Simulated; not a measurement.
# The cost of calculations on C20H12ClN4Rh

C20H12ClN4Rh has 38 atoms, and is taken here as neutral and with spin multiplicity 3, which need not be its ground state. A run at the RPA@PBE/def2-SVP level (445 basis functions) took 18 s, on one NVIDIA H100 GPU and 2 threads of an AMD EPYC 7R13 (Zen 3), building on an earlier run.

Neighbour distances include: Rh–Cl 2.42 Å, Rh–N 2.03 to 2.05 Å, C–N 1.37 to 1.38 Å, C–C 1.36 to 1.45 Å. Single points, computed with an electronic-structure code. Settings: unrestricted; no search from other starts; core potential; started from an earlier run. Each run used one NVIDIA H100 GPU and 2 threads of an AMD EPYC 7R13 (Zen 3).

| Method | Basis | Energy (hartree) | Correlation energy (hartree) | Wall time | Notes |
| --- | --- | --- | --- | --- | --- |
| PBE-D4 | def2-TZVP (893 functions) | −1558.32921 | – | 10 s | density fitting |
| revPBE-D4 | def2-TZVP (893 functions) | −1559.53379 | – | 21 s | density fitting |
| r²SCAN-D4 | def2-TZVP (893 functions) | −1559.12180 | – | 16 s | density fitting |
| B3LYP-D4 | def2-TZVP (893 functions) | −1559.75730 | – | 13 s | density fitting |
| PBE0-D4 | def2-TZVP (893 functions) | −1558.34333 | – | 17 s | density fitting |
| r²SCAN0-D4 | def2-TZVP (893 functions) | −1558.90937 | – | 33 s | density fitting |
| MP2 | def2-SVP (445 functions) | −1554.16344 | −3.62087 | 21 s | 29 frozen orbitals |
| RPA@PBE | def2-SVP (445 functions) | −1555.95059 | −5.71431 | 18 s | 29 frozen orbitals |

No ratio to PBE-D4/def2-TZVP is drawn for the higher levels, because of different settings or a start from an earlier run. ⟨S²⟩ of the unrestricted determinant reaches 4.05, against 2.00 for a pure spin state.

The RPA@PBE/def2-SVP run was launched with `dft run in.yaml --threads 2 --pin off --events-out ev --progress --plain --max-ram 22528MiB --backend cuda --devices 0, --max-vram 18GiB`.

Times are wall-clock times, each measured once on a host shared with other jobs, which makes it rough. Other jobs may have used the GPU too. The times of the program are those of a development build of December 2026. The results hold for the settings shown, and need not be converged.
